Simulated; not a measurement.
# What r²SCAN and MP2 cost for C3H8BP

C3H8BP (SMILES C=C(C)BP) has 13 atoms, and is taken here as neutral and with spin multiplicity 1. A run at the MP2/def2-TZVPP level (278 basis functions) finished in 12 s, on 2 threads of an Intel Xeon at 2.7 GHz.

Neighbour distances include: B–P 1.89 Å, C–C 1.36 to 1.51 Å, B–C 1.56 Å, P–H 1.43 Å. Single points, computed with an electronic-structure code. Each run used 2 threads of an Intel Xeon at 2.7 GHz.

| Method | Basis | Energy (hartree) | Correlation energy (hartree) | Wall time | Notes |
| --- | --- | --- | --- | --- | --- |
| MP2 | def2-TZVPP (278 functions) | −484.47471 | −0.75732 | 12 s | 9 frozen orbitals |
| CCSD(T) | def2-SVP (114 functions) | −484.15547 | −0.70959 | 12 s | 9 frozen orbitals |

No ratio is drawn from the two times, since the runs differ in settings.

Another geometry was used too. Neighbour distances include: B–P 1.87 Å, C–C 1.34 to 1.51 Å, B–C 1.55 Å, P–H 1.38 Å. Single point, run with an electronic-structure code. Settings: def2-QZVPD (592 functions). PBE0 took 9.9 s on 4 threads of an Arm Neoverse V2. Result: energy −485.06763 hartree, HOMO–LUMO gap 5.28 eV.

Neighbour distances include: B–P 1.87 Å, C–C 1.34 to 1.51 Å, B–C 1.55 Å, P–H 1.38 Å. Single point, computed with an electronic-structure code. Settings: def2-SVP (114 functions); no search from other starts. r²SCAN-D4 took 2.4 s on 2 threads of an Intel Xeon at 2.7 GHz. Result: energy −484.96673 hartree.

The MP2/def2-TZVPP run was launched with `dft run input.yaml --threads 2 --pin off --max-ram 4350MiB --events-out events.jsonl --progress --plain --runs-dir runs`.

Times are wall-clock times, each measured once on a shared host, where other jobs can slow it. The program was a development build of December 2026, and later builds may differ in speed. Unless noted, its times include a search for a lower state from other starts. The results hold for the settings shown, and need not be converged.
